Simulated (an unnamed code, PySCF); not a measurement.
How long does PBE0 take for C3H6BN?

C3H6BN (SMILES BN1C=CC1) has 11 atoms, and is taken here as neutral and with spin multiplicity 1. An NMR calculation at the PBE0/pcSseg-1 level (115 basis functions) took 15 s in PySCF, on 1 thread of an Arm Neoverse N1.

Neighbour distances include: C–N 1.40 to 1.48 Å, C–C 1.34 to 1.51 Å, B–N 1.38 Å, C–H 1.07 to 1.09 Å. Single points, computed with the unnamed code. Each run used 2 threads of an Intel Xeon at 2.7 GHz.

Method     Basis                     Energy (hartree)  Notes
r²SCAN-D4  def2-SVP (100 functions)  −197.21722        no search from other starts
HF         STO-3G (31 functions)     −193.77976

Another geometry was used too. Neighbour distances include: C–N 1.40 to 1.48 Å, B–N 1.38 Å, C–C 1.34 to 1.51 Å, C–H 1.07 to 1.09 Å. NMR calculation with field gradients, run with PySCF 2.14.0 (with in-house routines). Settings: pcSseg-1 (115 functions); density fitting. PBE0 took 15 s on 1 thread of an Arm Neoverse N1. Result: mean C shielding 74.2 ppm, mean H shielding 26.49 ppm, HOMO–LUMO gap 6.42 eV.

The r²SCAN-D4/def2-SVP run was launched with:
    dft run input.yaml --threads 2 --pin off --max-ram 4350MiB --events-out events.jsonl --progress --plain --runs-dir runs

Times are wall-clock times, each measured once on a shared host, where other jobs can slow it. The results hold for the settings shown, and need not be converged.
